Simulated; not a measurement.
# The cost of calculations on Ti4H3

The system is a crystal of composition Ti4H3. A run at the r²SCAN level (7 atoms, 10×10×10 k mesh) needed 20 s, on 4 threads of an Arm Neoverse V2. Every run below took under a minute.

Cell: 7 atoms, space group Pm-3m, edges of 4.177 Å, angles of 90°, 10.41 Å³ per atom. Single points with forces and stress, computed with an electronic-structure code. Settings: no spin polarisation. Each run used 4 threads of an Arm Neoverse V2.

| Method | Basis | k mesh | Gap (eV) | Pressure (GPa) | Wall time | Notes |
| --- | --- | --- | --- | --- | --- | --- |
| PBE | PAW, 420 eV | 6×6×6 | none | 0.2 | 0.65 s |  |
| r²SCAN | PAW, 500 eV | 10×10×10 | none | −1.3 | 20 s | also bands on a path, DOS, Bader charges, populations and fields on a grid |

No ratio is drawn from the two times, since the runs differ in settings.

The r²SCAN run was launched with `dft run input.yaml --threads 4 --pin off --max-ram 8192MiB --backend cpu --events-out ev --progress --plain --runs-dir out`.

Times are wall-clock times, each measured once on a host shared with other jobs, which makes it rough. The times of the program are those of a development build of December 2026. Results belong to these settings; their convergence is not shown here.
